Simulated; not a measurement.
# Hf3H10O11: results and run times by method

Hf3H10O11 has 24 atoms, and is taken here as neutral and with spin multiplicity 1. A run at the CCSD(T)/def2-SVP level (300 basis functions) took 43 s, on one NVIDIA H100 GPU and 2 threads of an AMD EPYC 7R13 (Zen 3), building on an earlier run. Every run below took under a minute.

Neighbour distances: Hf–Hf 3.22 Å, Hf–O 1.94 to 2.35 Å, O–H 0.96 to 0.97 Å. Single points, computed with an electronic-structure code. Settings: no search from other starts; core potential; started from an earlier run. Each run used one NVIDIA H100 GPU and 2 threads of an AMD EPYC 7R13 (Zen 3).

| Method | Basis | Energy (hartree) | Correlation energy (hartree) | HOMO–LUMO gap (eV) | Dipole (D) | Wall time | Notes |
| --- | --- | --- | --- | --- | --- | --- | --- |
| LDA | def2-TZVP (521 functions) | −972.62584 | – | 5.57 | – | 3.7 s | density fitting |
| PBE-D4 | def2-TZVP (521 functions) | −978.05001 | – | 5.57 | 1.26 | 4.8 s | density fitting; also forces |
| r²SCAN-D4 | def2-TZVP (521 functions) | −978.54671 | – | 6.48 | – | 5.0 s | density fitting |
| PBE0-D4 | def2-TZVP (521 functions) | −977.93489 | – | 7.97 | – | 3.5 s | density fitting |
| PBE-QIDH | def2-TZVP (521 functions) | −977.55501 | – | – | – | 5.5 s | 11 frozen orbitals; density fitting |
| MP2 | def2-TZVP (521 functions) | −976.61065 | −3.54960 | – | – | 8.0 s | 11 frozen orbitals |
| RPA@PBE | def2-TZVP (521 functions) | −978.06973 | −5.24648 | – | – | 8.5 s | 11 frozen orbitals |
| CCSD(T) | def2-SVP (300 functions) | −974.90168 | −2.88648 | – | – | 43 s | 11 frozen orbitals |

No ratio to PBE-D4/def2-TZVP is drawn for the higher levels, since the runs differ in settings.

The CCSD(T)/def2-SVP run was launched with `dft run in.yaml --threads 2 --pin off --events-out ev --progress --plain --max-ram 22528MiB --backend cuda --devices 0, --max-vram 18GiB`.

Times are wall-clock times, each measured once on a host shared with other jobs, which makes it rough. Other jobs may have used the GPU too. The program was a development build of December 2026, and later builds may differ in speed. Results belong to these settings; their convergence is not shown here.
